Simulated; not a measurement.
CH3BClNO at 13 levels of theory: results, times and hardware

CH3BClNO (SMILES BOC(=N)Cl) has 8 atoms, and is taken here as neutral and with spin multiplicity 1. A run at the CCSD(T)/def2-TZVPP level (208 basis functions) took 3.1 min, on 2 threads of an Arm Neoverse N1.

Neighbour distances include: C–Cl 1.72 Å, C–O 1.36 Å, B–O 1.36 Å, C–N 1.25 Å. Single points, run with an electronic-structure code. Each run used 2 threads of an Arm Neoverse N1.

Method        Basis                       Energy (hartree)  Correlation energy (hartree)  HOMO–LUMO gap (eV)  Dipole (D)  Wall time  Notes
BLYP-D4       def2-TZVPP (208 functions)  −654.99770        –                             4.60                –           4.5 s
revPBE-D4     def2-TZVPP (208 functions)  −654.91385        –                             4.65                –           4.2 s
B97M-V        def2-TZVPP (208 functions)  −654.89541        –                             5.40                –           19 s
r²SCAN-D4     def2-TZVPP (208 functions)  −654.90039        –                             5.29                1.86        11 s       also forces
CAM-B3LYP-D4  def2-TZVPP (208 functions)  −654.97125        –                             9.69                –           7.0 s
HSE06-D4      def2-TZVPP (208 functions)  −654.64501        –                             6.39                –           6.5 s
PBE0-D4       def2-TZVPP (208 functions)  −654.66294        –                             7.18                –           6.0 s
B2PLYP        def2-TZVPP (208 functions)  −654.75871        –                             –                   –           12 s       9 frozen orbitals
MP2           def2-QZVPP (388 functions)  −654.17947        −0.94513                      –                   –           36 s       9 frozen orbitals
RPA@PBE       def2-TZVPP (208 functions)  −654.55573        −1.40212                      –                   –           11 s       9 frozen orbitals
CCSD(T)       def2-TZVPP (208 functions)  −654.16099        −0.94842                      –                   –           3.1 min    9 frozen orbitals

On like hardware and at like settings, B2PLYP/def2-TZVPP took about 2.6 times as long as BLYP-D4/def2-TZVPP, RPA@PBE/def2-TZVPP about 2.3 times and CCSD(T)/def2-TZVPP about 41 times. No ratio to BLYP-D4/def2-TZVPP is drawn for r²SCAN-D4/def2-TZVPP or MP2/def2-QZVPP, since the runs differ in settings.

Neighbour distances include: C–Cl 1.72 Å, C–O 1.36 Å, B–O 1.36 Å, C–N 1.25 Å. Single points, run with an electronic-structure code. Settings: 6-31G (55 functions). Each run used 1 thread of an Arm Neoverse N1.

Method          Energy (hartree)  HOMO–LUMO gap (eV)  Wall time
HF              −652.96707        14.23               0.90 s
SC-NEVPT2(2,2)  −653.38248        –                   3.3 s

No ratio is drawn from the two times, because of a very short run.

The CCSD(T)/def2-TZVPP run was launched with:
    dft run in.yaml --threads 2 --pin off --events-out ev --progress --plain --max-ram 4352MiB

Each time is the wall time of a single run on a host shared with other jobs, which makes it rough. The program was a development build of December 2026, and later builds may differ in speed. Unless noted, its times include a search for a lower state from other starts. The results hold for the settings shown, and need not be converged.
